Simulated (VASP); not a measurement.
# Si (I4_1/amd) in VASP: notebook

The runs below take Si through phonons, elastic constants, with PBE.

All numbers are computed with VASP 6.6.1; they aren't measurements. Logs are shortened: lines on timing, memory, paths and dates and some standing lists are left out, and cuts for length are marked.

### Step 1. Starting point

It takes space group I4_1/amd (No. 141, tetragonal). The conventional cell has a = 4.743 Å, b = 4.743 Å, c = 2.659 Å, α = 90.00°, β = 90.00°, γ = 90.00°. Around Si (site symmetry -4m2) lie 6 Si at 2.46 to 2.66 Å.

This isn't the form of Si at room conditions, which is diamond.

### Step 2. Phonons, PBE

INCAR reads:

```
SYSTEM = Si
PREC = Accurate
ENCUT = 520
EDIFF = 1E-8
ISMEAR = -1
SIGMA = 0.05
LREAL = .False.
LASPH = .True.
NELM = 60
ALGO = Normal
ISIF = 2
LWAVE = .False.
LCHARG = .False.
GGA = PE
NBANDS = 11
IBRION = 8
NSW = 1
```

KPOINTS reads:

```
Automatic mesh
0
Gamma
  8 8 8
  0 0 0
```

POSCAR reads:

```
Si
1.0
   -2.3713723045      2.3713723045      1.3292653899
    2.3713723045     -2.3713723045      1.3292653899
    2.3713723045      2.3713723045     -1.3292653899
Si
2
Direct
    0.5000000000      0.5000000000      0.0000000000
    0.2500000000      0.7500000000      0.5000000000
```

Potentials or basis: VASP PAW PBE potentials, release 64 (Si).

Run with:

```console
$ cat potpaw_PBE.64/Si/POTCAR > POTCAR
$ mpirun -np 1 vasp_std > vasp.out
```

OUTCAR:

```text
SYSTEM = Si
   PREC = Accurate
   ENCUT = 520
   EDIFF = 1E-8
   ISMEAR = -1
   LREAL = .False.
   LASPH = .True.
   NELM = 60
   ISIF = 2
   GGA = PE
   IBRION = 8
   NSW = 1

 ion  position               nearest neighbor table
   1  0.500  0.500  0.000-   2 2.46   2 2.46   2 2.46   2 2.46   2 3.10   2 3.10   2 3.10   2 3.10

   2  0.250  0.750  0.500-   1 2.46   1 2.46   1 2.46   1 2.46   1 3.10   1 3.10   1 3.10   1 3.10

  LATTYP: Found a body centered tetragonal cell.
 ALAT       =     4.7427446090
 C/A-ratio  =     0.5605468983

  Lattice vectors:

 A1 = (  -2.3713723045,   2.3713723045,   1.3292653899)
 A2 = (   2.3713723045,  -2.3713723045,   1.3292653899)
 A3 = (   2.3713723045,   2.3713723045,  -1.3292653899)

Analysis of symmetry for initial positions (statically):
=====================================================================
 Subroutine PRICEL returns:
 Original cell was already a primitive cell.

 Routine SETGRP: Setting up the symmetry group for a
 body centered tetragonal supercell.

 Subroutine GETGRP returns: Found 16 space group operations
 (whereof  8 operations were pure point group operations)
 out of a pool of 16 trial point group operations.

The static configuration has the point symmetry D_2d.
 The point group associated with its full space group is D_4h.

Analysis of symmetry for dynamics (positions and initial velocities):
=====================================================================
 Subroutine PRICEL returns:
 Original cell was already a primitive cell.

 Routine SETGRP: Setting up the symmetry group for a
 body centered tetragonal supercell.

 Subroutine GETGRP returns: Found 16 space group operations
 (whereof  8 operations were pure point group operations)
 out of a pool of 16 trial point group operations.

The dynamic configuration has the point symmetry D_2d.
 The point group associated with its full space group is D_4h.

 Subroutine INISYM returns: Found 16 space group operations
 (whereof  8 operations are pure point group operations),
 and found     1 'primitive' translations

----------------------------------------------------------------------------------------

                                     Primitive cell

  volume of cell :      29.9000

  direct lattice vectors                    reciprocal lattice vectors
    -2.371372304  2.371372304  1.329265390     0.000000000  0.210848376  0.376147610
     2.371372304 -2.371372304  1.329265390     0.210848376  0.000000000  0.376147610
     2.371372304  2.371372304 -1.329265390     0.210848376  0.210848376  0.000000000

  length of vectors
     3.607458896  3.607458896  3.607458896     0.431212317  0.431212317  0.298184633

  position of ions in fractional coordinates (direct lattice)
     0.500000000  0.500000000  0.000000000
     0.250000000  0.750000000  0.500000000

  ion indices of the primitive-cell ions
   primitive index   ion index
                 1           1
                 2           2

----------------------------------------------------------------------------------------

 KPOINTS: Automatic mesh

Automatic generation of k-mesh.
 Grid dimensions read from file:
 generate k-points for:    8    8    8

 Generating k-lattice:

  Cartesian coordinates                     Fractional coordinates (reciprocal lattice)
     0.000000000  0.026356047  0.047018451     0.125000000  0.000000000  0.000000000
[... 90 lines left out ...]
 non-spin polarized calculation
  energy-cutoff  :      520.00
  volume of cell :       29.90
 maximum number of plane-waves:       818
   NGX = 13   NGY = 13   NGZ = 13

--------------------------------------- Ionic step        1  -------------------------------------------

 number of electron       8.0000000 magnetization

 Free energy of the ion-electron system (eV)
  ---------------------------------------------------
  ext. energy  EPLUGINS =         0.00000000
  ---------------------------------------------------
  free energy    TOTEN  =       -10.25484402 eV

  energy without entropy =      -10.24573844  energy(sigma->0) =      -10.25029123

 E-fermi :   9.4389     XC(G=0): -10.9834

 val. band max:        9.4273613411   @ k =  -0.1250   0.5000   0.1250
 cond. band min:       9.5028880817   @ k =   0.5000   0.1250   0.0000
 fundamental gap:      0.0755267406
 Fermi energy:         9.4389017550

 k-point     1 :       0.0000    0.0000    0.0000
  band No.  band energies     occupation
      1      -4.5095      2.00000
      2       6.9502      2.00000
      3       6.9502      2.00000
      4       7.6586      2.00000
      5      10.9492      0.00000
      6      16.9161      0.00000
      7      18.5341      0.00000
      8      18.5430      0.00000
      9      18.5430      0.00000
     10      19.6571      0.00000
     11      20.1268      0.00000
[... 309 lines left out ...]
 k-point    24 :       0.3750    0.1250    0.1250
  band No.  band energies     occupation
      1       2.0173      2.00000
      2       2.8420      2.00000
      3       5.1934      2.00000
      4       5.8191      2.00000
      5      10.7907      0.00000
      6      12.6024      0.00000
      7      14.4183      0.00000
      8      14.8829      0.00000
      9      17.3276      0.00000
     10      19.1402      0.00000
     11      21.0780      0.00000

 [... further k-points ...]
[... 5 lines left out ...]
  --------------------------------------------------------------------------------------
  -------------------------------------------------------------------------------------
  Total        0.5839643      0.5839643      0.7287426      0.0000000      0.0000000      0.0000000
  in kB       31.2914529     31.2914529     39.0493299      0.0000000      0.0000000      0.0000000
  external PRESSURE =      33.8774119 kB  Pullay stress =       0.0000000 kB

 VOLUME and BASIS-vectors are now :
 -----------------------------------------------------------------------------
  energy-cutoff  :      520.00
  volume of cell :       29.90
      direct lattice vectors                 reciprocal lattice vectors
    -2.371372304  2.371372304  1.329265390     0.000000000  0.210848376  0.376147610
     2.371372304 -2.371372304  1.329265390     0.210848376  0.000000000  0.376147610
     2.371372304  2.371372304 -1.329265390     0.210848376  0.210848376  0.000000000

 POSITION                                       TOTAL-FORCE (eV/Angst)
 -----------------------------------------------------------------------------------
      0.00000      0.00000      1.32927        -0.000000      0.000000     -0.000000
      2.37137     -0.00000      0.66463         0.000000     -0.000000      0.000000
 -----------------------------------------------------------------------------------
    total drift:                                0.000000      0.000000      0.000000

  FREE ENERGIE OF THE ION-ELECTRON SYSTEM (eV)
  ---------------------------------------------------
  free  energy   TOTEN  =       -10.2548440212 eV

  energy  without entropy=      -10.2457384362  energy(sigma->0) =      -10.25029123

[... ionic steps 2 to 3 ...]

--------------------------------------- Ionic step        4  -------------------------------------------

------------------------ aborting loop because EDIFF is reached ----------------------------------------

[... ionic steps 5 to 5 ...]

--------------------------------------- Ionic step        6  -------------------------------------------

 Free energy of the ion-electron system (eV)
  ---------------------------------------------------
  ---------------------------------------------------
  free energy    TOTEN  =        -0.00892073 eV

  energy without entropy =       -0.00892073

------------------------ aborting loop because EDIFF is reached ----------------------------------------

 INTERNAL STRAIN TENSOR  FOR ION    1  DIRECTION 3   (eV/Angst):
 -----------------------------------------------------------------------------
    -3.50295  0.00000  0.00000
     0.00000  3.49196  0.00000
     0.00000  0.00000  0.00639

 INTERNAL STRAIN TENSOR FOR ION    2 for displacements in x,y,z  (eV/Angst):
          X           Y           Z          XY          YZ          ZX
  --------------------------------------------------------------------------------
  x     0.00000     0.00000     0.00000     0.00000     0.00000    -0.21587
  y     0.00000     0.00000     0.00000     0.00000     0.34586     0.00000
  z     3.49746    -3.49746     0.00000     0.00000     0.00000     0.00000

 SECOND DERIVATIVES (NOT SYMMETRIZED)
 ------------------------------------
               1X          1Y          1Z          2X          2Y          2Z
  1X    -4.533149    0.000000    0.000000    4.533149    0.000000    0.000000
  1Y     0.000000   -4.533149    0.000000    0.000000    4.533149    0.000000
  1Z     0.000000    0.000000   -0.309376    0.000000    0.000000    0.309376
  2X     4.533149    0.000000    0.000000   -4.533149    0.000000    0.000000
  2Y     0.000000    4.533149    0.000000    0.000000   -4.533149    0.000000
  2Z     0.000000    0.000000    0.309376    0.000000    0.000000   -0.309376

 Eigenvectors and eigenvalues of the dynamical matrix
 ----------------------------------------------------

   1 f  =    8.882363 THz    55.809532 2PiTHz  296.283737 cm-1    36.734485 meV
             X         Y         Z           dx          dy          dz
      0.000000  0.000000  1.329265     0.000000   -0.707107    0.000000
      2.371372 -0.000000  0.664633     0.000000    0.707107    0.000000
[... 16 lines left out ...]
   5 f  =    0.000000 THz     0.000000 2PiTHz    0.000000 cm-1     0.000000 meV
             X         Y         Z           dx          dy          dz
      0.000000  0.000000  1.329265     0.000000    0.707107    0.000000
      2.371372 -0.000000  0.664633     0.000000    0.707107    0.000000

   6 f/i=    0.000000 THz     0.000000 2PiTHz    0.000001 cm-1     0.000000 meV
             X         Y         Z           dx          dy          dz
      0.000000  0.000000  1.329265     0.000000    0.000000    0.707107
      2.371372 -0.000000  0.664633     0.000000    0.000000    0.707107

--------------------------------------------------------------------------------------------------------

 ELASTIC MODULI CONTR FROM IONIC RELAXATION (kBar)
 Direction    XX          YY          ZZ          XY          YZ          ZX
 --------------------------------------------------------------------------------
 XX       -2118.6372   2118.6372      0.0000      0.0000     -0.0000      0.0000
 YY        2118.6372  -2118.6372      0.0000      0.0000      0.0000      0.0000
 ZZ           0.0000      0.0000      0.0000      0.0000      0.0000      0.0000
 XY           0.0000      0.0000      0.0000      0.0000      0.0000      0.0000
 YZ          -0.0000      0.0000      0.0000      0.0000     -1.4139      0.0000
 ZX           0.0000      0.0000      0.0000      0.0000      0.0000     -0.5508
 --------------------------------------------------------------------------------
```

Wall time 97 s (1 thread of Intel Xeon Platinum 8259CL at 2.50GHz (Skylake/Cascade Lake), shared host); peak memory 0.23 GiB.

What came out:

```
Highest phonon frequency at Γ : 296 cm⁻¹
```

Phonon frequencies in cm⁻¹ (negative: imaginary):
```csv
q point,frequencies
"(0.000, 0.000, 0.000)",0 0 0 77 296 296
```

Caveat: the atoms weren't relaxed first, which shifts response properties.

### Step 3. Elastic constants, PBE

INCAR reads:

```
PREC = Accurate
ENCUT = 600
EDIFF = 1E-8
ISMEAR = -1
SIGMA = 0.05
LREAL = False
LASPH = True
NELM = 80
ALGO = Normal
ISIF = 3
LWAVE = False
LCHARG = False
GGA = PE
IBRION = 6
NFREE = 2
POTIM = 0.015
NSW = 1
```

KPOINTS reads:

```
regular mesh
0
Gamma
  8 8 8
```

POSCAR is that of step 2.

Potentials or basis: VASP PAW PBE potentials, release 64 (Si).

Run with:

```console
$ cat potpaw_PBE.64/Si/POTCAR > POTCAR
$ mpirun -np 1 vasp_std > vasp.out
```

OUTCAR:

```text
PREC = Accurate
   ENCUT = 600
   EDIFF = 1E-8
   ISMEAR = -1
   LREAL = False
   LASPH = True
   NELM = 80
   ISIF = 3
   GGA = PE
   IBRION = 6
   NFREE = 2
   POTIM = 0.015
   NSW = 1

 ion  position               nearest neighbor table
   1  0.500  0.500  0.000-   2 2.46   2 2.46   2 2.46   2 2.46   2 3.10   2 3.10   2 3.10   2 3.10

   2  0.250  0.750  0.500-   1 2.46   1 2.46   1 2.46   1 2.46   1 3.10   1 3.10   1 3.10   1 3.10

  LATTYP: Found a body centered tetragonal cell.
 ALAT       =     4.7427446090
 C/A-ratio  =     0.5605468983

  Lattice vectors:

 A1 = (  -2.3713723045,   2.3713723045,   1.3292653899)
 A2 = (   2.3713723045,  -2.3713723045,   1.3292653899)
 A3 = (   2.3713723045,   2.3713723045,  -1.3292653899)

Analysis of symmetry for initial positions (statically):
=====================================================================
 Subroutine PRICEL returns:
 Original cell was already a primitive cell.

 Routine SETGRP: Setting up the symmetry group for a
 body centered tetragonal supercell.

 Subroutine GETGRP returns: Found 16 space group operations
 (whereof  8 operations were pure point group operations)
 out of a pool of 16 trial point group operations.

The static configuration has the point symmetry D_2d.
[... 639 lines left out ...]
  external PRESSURE =      33.9607894 kB  Pullay stress =       0.0000000 kB
[... 17 lines left out ...]
  FREE ENERGIE OF THE ION-ELECTRON SYSTEM (eV)
  ---------------------------------------------------
  free  energy   TOTEN  =       -10.2549917192 eV

  energy  without entropy=      -10.2459454275  energy(sigma->0) =      -10.25046857

 INTERNAL STRAIN TENSORS FROM STRAINED CELLS
 ============================================

 INTERNAL STRAIN TENSOR FOR ION    1 for displacements in x,y,z  (eV/Angst):
          X           Y           Z          XY          YZ          ZX
  --------------------------------------------------------------------------------
  x     0.00000    -0.00000    -0.00000     0.00000    -0.00000    -0.16468
  y     0.00000     0.00000    -0.00000     0.00000     0.15146     0.00000
  z    -3.48268     3.48259     0.00000     0.00000     0.00000    -0.00000

 INTERNAL STRAIN TENSORS FROM DISPLACED ATOMS
 ============================================

 INTERNAL STRAIN TENSOR FOR ION    1 for displacements in x,y,z  (eV/Angst):
          X           Y           Z          XY          YZ          ZX
  --------------------------------------------------------------------------------
  x     0.00000     0.00000     0.00000     0.00000     0.00000     0.13866
  y     0.00000     0.00000     0.00000     0.00000    -0.13866     0.00000
  z    -3.31567     3.31567     0.00000     0.00000     0.00000     0.00000

 INTERNAL STRAIN TENSOR FOR ION    2 for displacements in x,y,z  (eV/Angst):
          X           Y           Z          XY          YZ          ZX
  --------------------------------------------------------------------------------
  x     0.00000     0.00000     0.00000     0.00000     0.00000    -0.13866
  y     0.00000     0.00000     0.00000     0.00000     0.13866     0.00000
  z     3.31567    -3.31567     0.00000     0.00000     0.00000     0.00000

 Eigenvectors and eigenvalues of the dynamical matrix
 ----------------------------------------------------

   1 f  =    8.933992 THz    56.133928 2PiTHz  298.005901 cm-1    36.948006 meV
             X         Y         Z           dx          dy          dz
      0.000000  0.000000  1.329265     0.707107    0.000000    0.000000
      2.371372 -0.000000  0.664633    -0.707107    0.000000    0.000000
[... 16 lines left out ...]
   5 f  =    0.000000 THz     0.000000 2PiTHz    0.000000 cm-1     0.000000 meV
             X         Y         Z           dx          dy          dz
      0.000000  0.000000  1.329265     0.707107    0.000000    0.000000
      2.371372 -0.000000  0.664633     0.707107    0.000000    0.000000

   6 f/i=    0.000000 THz     0.000000 2PiTHz    0.000002 cm-1     0.000000 meV
             X         Y         Z           dx          dy          dz
      0.000000  0.000000  1.329265     0.000000    0.220039    0.671999
      2.371372 -0.000000  0.664633     0.000000    0.220039    0.671999

--------------------------------------------------------------------------------------------------------

 ELASTIC MODULI CONTR FROM IONIC RELAXATION (kBar)
 Direction    XX          YY          ZZ          XY          YZ          ZX
 --------------------------------------------------------------------------------
 XX       -1886.5824   1886.5824      0.0000      0.0000      0.0000      0.0000
 YY        1886.5824  -1886.5824      0.0000      0.0000      0.0000      0.0000
 ZZ           0.0000      0.0000      0.0000      0.0000      0.0000      0.0000
 XY           0.0000      0.0000      0.0000      0.0000      0.0000      0.0000
 YZ           0.0000      0.0000      0.0000      0.0000     -0.2246      0.0000
 ZX           0.0000      0.0000      0.0000      0.0000      0.0000     -0.2246
 --------------------------------------------------------------------------------

 TOTAL ELASTIC MODULI (kBar)
 Direction    XX          YY          ZZ          XY          YZ          ZX
 --------------------------------------------------------------------------------
 XX         648.3312   2972.2968    297.5017      0.0000      0.0000      0.0000
 YY        2972.2968    648.3312    297.5017      0.0000      0.0000      0.0000
 ZZ         297.5017    297.5017   2330.6423      0.0000      0.0000      0.0000
 XY           0.0000      0.0000      0.0000    570.8079      0.0000      0.0000
 YZ           0.0000      0.0000      0.0000      0.0000   -125.9419      0.0000
 ZX           0.0000      0.0000      0.0000      0.0000      0.0000   -125.9419
 --------------------------------------------------------------------------------
```

OSZICAR:

```text
N       E                     dE             d eps       ncg     rms          rms(c)
DAV:   1     0.659599861955E+01    0.65960E+01   -0.38885E+03   944   0.948E+02
DAV:   2    -0.100629990661E+02   -0.16659E+02   -0.16253E+02  1392   0.828E+01
DAV:   3    -0.102704551998E+02   -0.20746E+00   -0.19305E+00  1288   0.108E+01
[... 172 lines left out ...]
DAV:   2    -0.102550055690E+02   -0.82543E-04   -0.13945E-03  2416   0.342E-01    0.518E-02
DAV:   3    -0.102549912390E+02    0.14330E-04   -0.86204E-05  1920   0.609E-02    0.674E-03
DAV:   4    -0.102549917940E+02   -0.55510E-06   -0.39691E-06  2272   0.168E-02    0.367E-03
DAV:   5    -0.102549917185E+02    0.75525E-07   -0.35620E-07  2024   0.387E-03    0.493E-04
DAV:   6    -0.102549917192E+02   -0.67774E-09   -0.15893E-08  1728   0.109E-03
  17 F= -.10254992E+02 E0= -.10250469E+02  d E =-.904629E-02
```

Run time: 7.5 min. Hardware: 1 thread of Intel Xeon Platinum 8259CL at 2.50GHz (Skylake/Cascade Lake), shared host; peak memory 0.22 GiB.

What came out:

* Voigt bulk modulus: 123 GPa
* Highest phonon frequency at Γ: 298 cm⁻¹

Phonon frequencies in cm⁻¹ (negative: imaginary):
| q point | frequencies |
| --- | --- |
| (0.000, 0.000, 0.000) | 0 0 0 78 298 298 |

Elastic tensor in Voigt notation (GPa, in the Cartesian axes of the cell as first typed):
```
 68 300  33   0   0   0
300  68  33   0   0   0
 33  33 237   0   0   0
  0   0   0 -13   0   0
  0   0   0   0 -13   0
  0   0   0   0   0  57
```

Clamped-ion elastic tensor (GPa):
```
257 112  33   0   0   0
112 257  33   0   0   0
 33  33 237   0   0   0
  0   0   0 -13   0   0
  0   0   0   0 -13   0
  0   0   0   0   0  57
```

On the elastic constants: the pressures along x, y and z are 3.1, 3.1 and 3.9 GPa, from OUTCAR's first "in kB" line. That line isn't among those quoted here. VASP's IBRION = 6 tables leave the pressure out of the nine constants of the upper-left block (C11, C12, …, C33). This is a convention, and it matters only for a stressed cell: the moduli and the test of stability need the slopes of stress against strain, which include it. So each of those nine had the mean of the pressures along its two axes added, and the others, such as C44, are unchanged. For a stress that isn't hydrostatic this is approximate, and the constants may still be off by about 0.77 GPa. That makes C11 68 GPa in place of 65, and the Voigt bulk modulus 123 GPa in place of 120. The table in the OUTCAR excerpt is as VASP printed it.

Caveat: the cell is under stress, which shifts elastic constants; the elastic tensor has a negative eigenvalue, so either the cell is unstable as it stands or the mesh is too thin.
